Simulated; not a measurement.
# What PBEsol and r²SCAN cost for KSnH3

The system is a crystal of composition KSnH3. A relaxation of cell and atoms at the r²SCAN+rVV10 level (10 atoms, 4×4×4 k mesh) needed 1.9 min, on 4 threads of an Arm Neoverse N1. Every run below took under five minutes.

Starting cell: 10 atoms, space group R3c, edges of 6.201 Å, angles of 67°, 19.38 Å³ per atom. Relaxation of cell and atoms, computed with an electronic-structure code. Settings: plane waves to 500 eV with PAW; a 4×4×4 k mesh; no spin polarisation. r²SCAN+rVV10 took 1.9 min on 4 threads of an Arm Neoverse N1. Result: relaxed volume 20.24 Å³/atom, gap 2.58 eV.

Starting cell: 10 atoms, space group R3c, edges of 6.487 Å, angles of 58.7°, 18.74 Å³ per atom. Relaxation of cell and atoms, computed with an electronic-structure code. Settings: plane waves to 420 eV with PAW; a 4×4×4 k mesh; no spin polarisation. PBEsol took 50 s on 4 threads of an Arm Neoverse N1. Result: relaxed volume 19.38 Å³/atom, gap 1.99 eV.

The r²SCAN+rVV10 run was launched with `dft run input.yaml --threads 4 --pin off --max-ram 4608MiB --backend cpu --events-out ev --progress --plain --runs-dir out`.

Times are wall-clock times, each measured once on a host shared with other jobs, which makes it rough. The times of the program are those of a development build of December 2026. Gaps are read on the k mesh, which can miss the band edges. Results belong to these settings; their convergence is not shown here.
